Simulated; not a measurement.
# How long does HSE06 take for ZnO?

The system is a periodic cell of composition ZnO. A run at the HSE06 level (192 atoms, 1×1×1 shifted k mesh) took 6.0 min, on one NVIDIA GB300 GPU and 8 threads of an Arm Neoverse V2.

Cell: 192 atoms, space group P6_3mc, edges of 12.920, 16.783 and 10.429 Å, angles of 90°, 11.78 Å³ per atom. Single points with forces, populations and analysis of states, computed with an electronic-structure code. Settings: a 1×1×1 shifted k mesh; no spin polarisation; symmetry off.

| Method | Basis | Gap (eV) | Largest force (eV/Å) | Wall time | Hardware |
| --- | --- | --- | --- | --- | --- |
| PBE | PAW, 420 eV | 1.58 | 0.002 | 67 s | 1 × NVIDIA H100 + 2 threads, AMD EPYC 7R13 (Zen 3) |
| r²SCAN | PAW, 500 eV | 1.96 | 0.005 | 27 s | 1 × NVIDIA GB300 + 8 threads, Arm Neoverse V2 |
| HSE06 | PAW, 420 eV | 3.21 | 0.014 | 6.0 min | 1 × NVIDIA GB300 + 8 threads, Arm Neoverse V2 |

No ratio to PBE is drawn for r²SCAN or HSE06, since the runs differ in hardware or settings. The gap is 1.63 eV wider with HSE06 than with PBE.

The HSE06 run was launched with `dft run in.yaml --threads 8 --pin off --max-ram 118750MiB --runs-dir r --events-out ev --progress --plain --backend cuda --devices 0,`.

Each time is the wall time of a single run on a host shared with other jobs, which makes it rough. Other jobs may have used the GPU too. The program was a development build of December 2026, and later builds may differ in speed. Gaps are read on the k mesh, which can miss the band edges. The results hold for the settings shown, and need not be converged.
